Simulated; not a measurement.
# Timings for LiBe4: PBE and r²SCAN

The system is a periodic cell of composition LiBe4. A run at the r²SCAN level (10 atoms, 10×10×4 k mesh) needed 32 s, on 1 thread of an Arm Neoverse V1. Every run below took under five minutes.

Cell: 10 atoms, edges of 3.676, 3.676 and 8.518 Å, angles of 115.3°, 115.3° and 60°, 8.67 Å³ per atom. Single points with forces and stress, run with an electronic-structure code. Settings: a 10×10×4 k mesh; no spin polarisation. Each one ran with 1 thread of an Arm Neoverse V1.
- PBE (plane waves to 420 eV with PAW; also bands on a path, DOS, Bader charges, populations and fields on a grid): 3.8 min; no gap, pressure 0.0 GPa, largest force 0.003 eV/Å
- r²SCAN (plane waves to 500 eV with PAW): 32 s; no gap, pressure 0.2 GPa, largest force 0.053 eV/Å

No ratio is drawn from the two times, since the runs differ in settings.

The r²SCAN run was launched with `dft run input.yaml --threads 1 --pin off --max-ram 2560MiB --backend cpu --events-out ev --progress --plain --runs-dir out`.

Times are wall-clock times, each measured once on a host shared with other jobs, which makes it rough. The times of the program are those of a development build of December 2026. The results hold for the settings shown, and need not be converged.
